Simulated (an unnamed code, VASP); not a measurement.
# What r²SCAN cost for Be2TeSe4

The system is a crystal of composition Be2TeSe4. A relaxation of cell and atoms at the r²SCAN+rVV10 level (7 atoms, 4×4×6 k mesh) needed 61 min in VASP, with 1 MPI rank on an AMD EPYC (Zen 5).

Starting cell: 7 atoms, space group P-42m, edges of 5.772, 5.772 and 4.725 Å, angles of 90°, 22.49 Å³ per atom. Relaxation of cell and atoms, run with VASP 6.6.1. Settings: plane waves to 660 eV with PAW (Be, Se, Te); a 4×4×6 k mesh; no spin polarisation. r²SCAN+rVV10 took 61 min with 1 MPI rank on an AMD EPYC (Zen 5). Result: relaxed volume 23.47 Å³/atom, no gap.

The time of r²SCAN+rVV10 includes a first relaxation with PBE, which took 14 min.

Starting cell: 7 atoms, space group P1, edges of 5.696, 5.859 and 4.745 Å, angles of 91.9°, 90.1° and 90.2°, 22.61 Å³ per atom. Relaxation of cell and atoms, computed with the unnamed code. Settings: plane waves to 420 eV with PAW; a 4×4×4 k mesh; no spin polarisation; PBEsol. Result: relaxed volume 23.17 Å³/atom, no gap.

Each step of the r²SCAN+rVV10 run was launched with `mpirun -np 1 vasp_std > vasp.out`.

Times are wall-clock times, each measured once on a shared host, where other jobs can slow it. The unnamed code was a development build of December 2026. The results hold for the settings shown, and need not be converged.
